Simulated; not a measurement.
# The cost of calculations on Li3S

Li3S has 4 atoms, and is taken here with a charge of +1 and with spin multiplicity 1. A run at the CCSD(T)/def2-TZVPP level (99 basis functions) finished in 1.4 s, on 2 threads of an Arm Neoverse V1, building on an earlier run.

Neighbour distances: Li–S 2.16 Å. Single points, computed with an electronic-structure code. Settings: no search from other starts; started from an earlier run. Hardware for each run: 2 threads of an Arm Neoverse V1.

| Method | Basis | Energy (hartree) | Correlation energy (hartree) | HOMO–LUMO gap (eV) | Wall time | Notes |
| --- | --- | --- | --- | --- | --- | --- |
| BLYP-D4 | def2-TZVP (79 functions) | −420.70843 | – | 3.23 | 0.85 s |  |
| PBE-D4 | def2-TZVP (79 functions) | −420.46923 | – | 3.48 | 0.70 s |  |
| B97M-V | def2-TZVP (79 functions) | −420.68886 | – | 3.80 | 2.9 s |  |
| r²SCAN-D4 | def2-TZVP (79 functions) | −420.67376 | – | 4.42 | 2.0 s | also forces |
| HF | def2-TZVP (79 functions) | −419.86740 | – | 8.93 | 0.25 s |  |
| B3LYP-D4 | def2-TZVP (79 functions) | −420.75416 | – | 4.55 | 0.80 s |  |
| HSE06-D4 | def2-TZVP (79 functions) | −420.50693 | – | 4.39 | 0.90 s |  |
| ωB97X-V | def2-TZVP (79 functions) | −420.63738 | – | 8.61 | 2.5 s |  |
| B2PLYP | def2-TZVP (79 functions) | −420.56985 | – | – | 1.2 s | 5 frozen orbitals |
| MP2 | def2-TZVP (79 functions) | −420.14849 | −0.28109 | – | 0.35 s | 5 frozen orbitals |
| RPA@PBE | def2-TZVP (79 functions) | −420.36187 | −0.51076 | – | 1.2 s | 5 frozen orbitals |
| CCSD(T) | def2-TZVPP (99 functions) | −420.19281 | −0.32466 | – | 1.4 s | 5 frozen orbitals |

No ratio to PBE-D4/def2-TZVP is drawn for the higher levels, because of different settings or a start from an earlier run.

The CCSD(T)/def2-TZVPP run was launched with `dft run in.yaml --threads 2 --pin off --events-out ev --progress --plain --max-ram 4352MiB`.

Times are wall-clock times, each measured once on a shared host, where other jobs can slow it. The times of the program are those of a development build of December 2026. The results hold for the settings shown, and need not be converged.
